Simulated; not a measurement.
# The cost of calculations on Ba2Ga3Al

The system is a crystal of composition Ba2Ga3Al. A run at the r²SCAN level (6 atoms, 8×8×8 k mesh) needed 2.5 min, on 2 threads of an Intel Xeon at 2.5 GHz (Skylake/Cascade Lake). Every run below took under five minutes.

Cell: 6 atoms, space group Cm, edges of 4.945, 6.185 and 6.222 Å, angles of 78.6°, 66.6° and 66.4°, 26.65 Å³ per atom. Single points with forces, stress, Bader charges and fields on a grid, run with an electronic-structure code. Settings: plane waves to 500 eV with PAW; an 8×8×8 k mesh; no spin polarisation. Each one ran with 2 threads of an Intel Xeon at 2.5 GHz (Skylake/Cascade Lake).
- PBE: 2.7 min; no gap, pressure −0.1 GPa, largest force 0.051 eV/Å
- r²SCAN: 2.5 min; no gap, pressure −0.8 GPa, largest force 0.094 eV/Å

No ratio is drawn from the two times, since the runs differ in settings.

The r²SCAN run was launched with `dft run input.yaml --threads 2 --pin off --max-ram 4096MiB --backend cpu --events-out ev --progress --plain --runs-dir out`.

Each time is the wall time of a single run on a host shared with other jobs, which makes it rough. The times of the program are those of a development build of December 2026. Results belong to these settings; their convergence is not shown here.
